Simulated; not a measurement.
How long does CCSD(T) take for CH3NZn?

CH3NZn has 6 atoms, and is taken here as neutral and with spin multiplicity 1. A run at the CCSD(T)/def2-TZVPP level (168 basis functions) needed 21 s, on 2 threads of an Intel Xeon at 2.6 GHz. Every run below took under a minute.

Neighbour distances: C–N 1.14 Å, Zn–H 1.56 Å, C–H 1.07 Å. No bond of normal length joins CHN and ZnH2, which come within 2.45 Å. Single points, computed with an electronic-structure code. Settings: def2-TZVPP (168 functions). Each one ran with 2 threads of an Intel Xeon at 2.6 GHz.

Method     Energy (hartree)  Correlation energy (hartree)  HOMO–LUMO gap (eV)  Wall time  Notes
PBE-D4     −1873.64552       –                             –                   1.2 s
r²SCAN-D4  −1873.95971       –                             –                   2.1 s
B3LYP-D4   −1874.09457       –                             –                   2.0 s
PBE0-D4    −1873.66391       –                             6.28                1.8 s
ωB97M-V    −1873.89630       –                             –                   4.7 s
CCSD(T)    −1872.72011       −0.87255                      –                   21 s       11 frozen orbitals

With matching settings and hardware, r²SCAN-D4 took about 1.7 times as long as PBE-D4, ωB97M-V about 3.7 times and CCSD(T) about 16 times.

The CCSD(T) run was launched with:
    dft run in.yaml --threads 2 --pin off --events-out ev --progress --plain --max-ram 4352MiB

Times are wall-clock times, each measured once on a host shared with other jobs, which makes it rough. The times of the program are those of a development build of December 2026. Unless noted, its times include a search for a lower state from other starts. The results hold for the settings shown, and need not be converged.
